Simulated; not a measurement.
# What PBE and CCSD(T) cost for CH2N

CH2N has 4 atoms, and is taken here as neutral and with spin multiplicity 6, which need not be its ground state. A run at the CCSD(T)/def2-QZVPP level (174 basis functions) took 28 s, on 4 threads of an Arm Neoverse V2.

Neighbour distances: C–N 1.43 Å, N–H 1.03 Å, C–H 1.09 Å. Single points, computed with an electronic-structure code.

| Method | Basis | Energy (hartree) | Correlation energy (hartree) | Wall time | Hardware | Notes |
| --- | --- | --- | --- | --- | --- | --- |
| PBE | cc-pVDZ (38 functions) | −93.37127 | – | 0.78 s | 1 thread, Arm Neoverse V1 | unrestricted |
| revPBE | cc-pVDZ (38 functions) | −93.47202 | – | 0.75 s | 1 thread, Arm Neoverse V1 | unrestricted |
| r²SCAN | cc-pVDZ (38 functions) | −93.45368 | – | 1.3 s | 1 thread, Arm Neoverse V2 | unrestricted |
| HF | cc-pVDZ (38 functions) | −93.03335 | – | 0.15 s | 1 thread, Arm Neoverse V1 | unrestricted |
| B3LYP | cc-pVDZ (38 functions) | −93.48996 | – | 0.81 s | 1 thread, Arm Neoverse V1 | unrestricted |
| PBE0 | cc-pVDZ (38 functions) | −93.38852 | – | 0.66 s | 1 thread, Arm Neoverse V2 | unrestricted |
| ωB97M-V | cc-pVDZ (38 functions) | −93.44238 | – | 2.5 s | 1 thread, Arm Neoverse V2 | unrestricted |
| B2PLYP | cc-pVDZ (38 functions) | −93.39312 | – | 0.84 s | 1 thread, Arm Neoverse V1 | 2 frozen orbitals; unrestricted |
| RPA@PBE | cc-pVDZ (38 functions) | −93.36354 | −0.34744 | 1.1 s | 1 thread, Arm Neoverse V1 | 2 frozen orbitals; unrestricted |
| FIC-NEVPT4(SD)(7,8) | STO-3G (12 functions) | −91.72455 | – | 0.75 s | 1 thread, Arm Neoverse V1 | frozen core; restricted open-shell; no search from other starts |
| CCSD(T) | cc-pVDZ (38 functions) | −93.24789 | −0.21454 | 2.5 s | 1 thread, Arm Neoverse V1 | 2 frozen orbitals; unrestricted; also forces |
| CCSD(T) | def2-TZVPP (90 functions) | −93.34570 | −0.26702 | 7.0 s | 1 × NVIDIA H100 + 2 threads, AMD EPYC 7R13 (Zen 3) | 2 frozen orbitals; unrestricted |
| CCSD(T) | def2-QZVPP (174 functions) | −93.37610 | −0.28288 | 28 s | 4 threads, Arm Neoverse V2 | 2 frozen orbitals; unrestricted |
| CCSDT(Q) | cc-pVDZ (38 functions) | −93.24895 | −0.21559 | 26 s | 1 thread, Arm Neoverse V1 | 2 frozen orbitals; unrestricted |

No ratio to PBE/cc-pVDZ is drawn for the higher levels, because of different hardware or settings or searches for a lower state. CCSDT(Q)/cc-pVDZ lies 1.06 millihartree below CCSD(T)/cc-pVDZ.

The CCSD(T)/def2-QZVPP run was launched with `dft run in.yaml --threads 4 --pin off --events-out ev --progress --plain --max-ram 9574MiB`.

Each time is the wall time of a single run on a host shared with other jobs, which makes it rough. Other jobs may have used the GPU too. The program was a development build of December 2026, and later builds may differ in speed. Unless noted, its times include a search for a lower state from other starts. The results hold for the settings shown, and need not be converged.
